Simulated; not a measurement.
# The cost of calculations on BeGa95N96

The system is a supercell of composition BeGa95N96. A run at the r²SCAN level (192 atoms, 1×1×1 shifted k mesh) finished in 37 s, on one NVIDIA GB300 GPU and 8 threads of an Arm Neoverse V2.

Cell: 192 atoms, edges of 12.731, 16.538 and 10.371 Å, angles of 90°, 11.37 Å³ per atom. Single point with forces, populations and analysis of states, computed with an electronic-structure code. Settings: plane waves to 500 eV with PAW; a 1×1×1 shifted k mesh; spin-polarised; symmetry off. r²SCAN took 37 s on one NVIDIA GB300 GPU and 8 threads of an Arm Neoverse V2. Result: gap 0.04 eV, largest force 0.118 eV/Å, net moment 0.81 μB.

Another structure of this composition, at the start: 192 atoms, edges of 12.874, 12.874 and 15.731 Å, angles of 90°, 90° and 120°, 11.76 Å³ per atom. Relaxation of the atoms, run with an electronic-structure code. Settings: plane waves to 420 eV with PAW (an earlier set); a 1×1×1 k mesh; spin-polarised; total moment held. PBE took 76 s on one NVIDIA H100 GPU and 4 threads of an AMD EPYC 7R13 (Zen 3). Result: gap 0.02 eV, net moment 1.00 μB.

The r²SCAN run was launched with `dft run in.yaml --threads 8 --pin off --max-ram 118750MiB --runs-dir r --events-out ev --progress --plain --backend cuda --devices 0,`.

Times are wall-clock times, each measured once on a shared host, where other jobs can slow it. Other jobs may have used the GPU too. The times of the program are those of a development build of December 2026. With spin, its times can include a search for a lower state. Gaps lie between the cell's highest filled and lowest empty level on the k mesh. Results belong to these settings; their convergence is not shown here.
